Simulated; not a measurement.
How long does RPA@PBE take for Cu4Ga?

Cu4Ga has 5 atoms, and is taken here as neutral and with spin multiplicity 2. A run at the RPA@PBE/def2-TZVP level (228 basis functions) needed 14 s, on 4 threads of an Intel Xeon 6975P-C (Granite Rapids), building on an earlier run.

Neighbour distances: Cu–Ga 2.48 to 2.58 Å, Cu–Cu 2.41 to 2.42 Å. Single points, run with an electronic-structure code. Settings: unrestricted; no search from other starts. Each run used 4 threads of an Intel Xeon 6975P-C (Granite Rapids).

Method     Basis                      Energy (hartree)  Correlation energy (hartree)  Dipole (D)  Wall time  Notes
PBE-D4     def2-TZVP (228 functions)  −8485.83961       –                             –           4.7 s      started from an earlier run
B97M-V     def2-TZVP (228 functions)  −8485.33931       –                             –           15 s       started from an earlier run
r²SCAN-D4  def2-TZVP (228 functions)  −8487.01184       –                             0.70        12 s       started from an earlier run; also forces
HF         6-31G (135 functions)      −8477.42820       –                             –           8.0 s
B3LYP-D4   6-31G (135 functions)      −8485.65753       –                             –           6.0 s
PBE0-D4    def2-TZVP (228 functions)  −8485.82616       –                             –           12 s       started from an earlier run
MP2        def2-TZVP (228 functions)  −8481.00199       −2.01291                      –           19 s       45 frozen orbitals; started from an earlier run
RPA@PBE    def2-TZVP (228 functions)  −8481.27715       −2.52769                      –           14 s       45 frozen orbitals; started from an earlier run

At the same numerical settings on the same kind of machine, B3LYP-D4/6-31G took about 0.75 times as long as HF/6-31G. A ratio under one can come from fewer iterations or a quieter host. No ratio to HF/6-31G is drawn for PBE0-D4/def2-TZVP, MP2/def2-TZVP or RPA@PBE/def2-TZVP, since the runs differ in settings.

The RPA@PBE/def2-TZVP run was launched with:
    dft run in.yaml --threads 4 --pin off --events-out ev --progress --plain --max-ram 4787MiB

Each time is the wall time of a single run on a host shared with other jobs, which makes it rough. The program was a development build of December 2026, and later builds may differ in speed. The results hold for the settings shown, and need not be converged.
